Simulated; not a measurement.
Y2RuPd: results and run times by method

The system is a crystal of composition Y2RuPd. A relaxation of cell and atoms at the r²SCAN level (4 atoms, 12×12×12 k mesh) took 1.8 min, on 1 thread of an Arm Neoverse V1. Every run below took under five minutes.

Starting cell: 4 atoms, space group Fm-3m, edges of 4.869 Å, angles of 60°, 20.40 Å³ per atom. Relaxations of cell and atoms, computed with an electronic-structure code. Settings: a 12×12×12 k mesh; no spin polarisation.

Method  Basis        Relaxed volume (Å³/atom)  Gap (eV)  Wall time  Hardware
PBE     PAW, 420 eV  20.67                     none      22 s       1 thread, Intel Xeon 6975P-C (Granite Rapids)
r²SCAN  PAW, 500 eV  20.36                     none      1.8 min    1 thread, Arm Neoverse V1

No ratio is drawn from the two times, since the runs differ in hardware and settings.

The r²SCAN run was launched with:
    dft run input.yaml --threads 1 --pin off --max-ram 2560MiB --backend cpu --events-out ev --progress --plain --runs-dir out

Times are wall-clock times, each measured once on a shared host, where other jobs can slow it. The times of the program are those of a development build of December 2026. Results belong to these settings; their convergence is not shown here.
